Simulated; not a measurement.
# How long does MP2 take for C6H18Mo2O6?

C6H18Mo2O6 has 32 atoms, and is taken here as neutral and with spin multiplicity 1. A run at the MP2/def2-SVP level (320 basis functions) took 25 s, on 4 threads of an AMD EPYC 9R45 (Zen 5), building on an earlier run. Every run below took under a minute.

Neighbour distances: Mo–Mo 2.21 Å, Mo–O 1.89 to 1.92 Å, C–O 1.40 to 1.41 Å, C–H 1.10 to 1.11 Å. Single points, run with an electronic-structure code. Settings: def2-SVP (320 functions); no search from other starts; core potential; started from an earlier run. Each one ran with 4 threads of an AMD EPYC 9R45 (Zen 5).

| Method | Energy (hartree) | Correlation energy (hartree) | HOMO–LUMO gap (eV) | Dipole (D) | Wall time | Notes |
| --- | --- | --- | --- | --- | --- | --- |
| PBE-D4 | −826.20095 | – | 3.16 | – | 4.2 s |  |
| r²SCAN-D4 | −826.60794 | – | 3.43 | 1.98 | 8.5 s | also forces |
| PBE0-D4 | −826.09933 | – | 5.11 | – | 8.5 s |  |
| MP2 | −824.32612 | −2.94717 | – | – | 25 s | 12 frozen orbitals |

No ratio to PBE-D4 is drawn for r²SCAN-D4, PBE0-D4 or MP2, because of different settings or a start from an earlier run.

The MP2 run was launched with `dft run in.yaml --threads 4 --pin off --events-out ev --progress --plain --max-ram 6963MiB`.

Times are wall-clock times, each measured once on a host shared with other jobs, which makes it rough. The times of the program are those of a development build of December 2026. Results belong to these settings; their convergence is not shown here.
